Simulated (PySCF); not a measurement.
# Timings for C3CeN3: ωB97X and TPSSh

C3CeN3 has 7 atoms, and is taken here with a charge of −1 and with spin multiplicity 1. A run at the TPSSh level (115 basis functions) finished in 8.2 s in PySCF, on 2 threads of an Arm Neoverse V1, building on an earlier run. Every run below took under ten seconds.

Neighbour distances: Ce–C 2.71 Å, C–N 1.17 Å. Single points with forces, run with PySCF 2.14.0. Settings: Ce lcecp-0-SVP with ECP48, C def2-SVP, N def2-SVP (115 functions); density fitting; 2 f electrons in the core, outside the multiplicity; started from an earlier run. Each one ran with 2 threads of an Arm Neoverse V1.

| Method | Energy (hartree) | HOMO–LUMO gap (eV) | Wall time |
| --- | --- | --- | --- |
| TPSSh | −305.13146 | 5.33 | 8.2 s |
| ωB97X | −305.04937 | 10.52 | 8.2 s |

No cost ratio is given, because of a start from an earlier run.

The TPSSh run was launched with `OMP_NUM_THREADS=2 python run.py`.

Each time is the wall time of a single run on a host shared with other jobs, which makes it rough. The results hold for the settings shown, and need not be converged.
